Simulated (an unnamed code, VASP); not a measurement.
# ReCd: results and run times by method

The system is a crystal of composition ReCd. A relaxation of cell and atoms at the r²SCAN level (2 atoms, 6×6×6 k mesh) took 14 s in the unnamed code, on 1 thread of an Arm Neoverse V1.

Starting cell: 2 atoms, space group Pm-3m, edges of 3.330 Å, angles of 90°, 18.47 Å³ per atom. Relaxation of cell and atoms, run with the unnamed code. Settings: plane waves to 500 eV with PAW; a 6×6×6 k mesh; no spin polarisation. r²SCAN took 14 s on 1 thread of an Arm Neoverse V1. Result: relaxed volume 16.56 Å³/atom, no gap.

Starting cell: 2 atoms, space group Pm-3m, edges of 3.238 Å, angles of 90°, 16.97 Å³ per atom. Relaxation of cell and atoms, run with VASP 6.6.1. Settings: plane waves to 600 eV with PAW (Cd, Re); an 18×18×18 k mesh; no spin polarisation. PBE result: relaxed volume 17.00 Å³/atom, no gap.

The r²SCAN run was launched with `dft run input.yaml --threads 1 --pin off --max-ram 2560MiB --backend cpu --events-out ev --progress --plain --runs-dir out`.

Times are wall-clock times, each measured once on a shared host, where other jobs can slow it. The unnamed code was a development build of December 2026, and later builds may differ in speed. The results hold for the settings shown, and need not be converged.
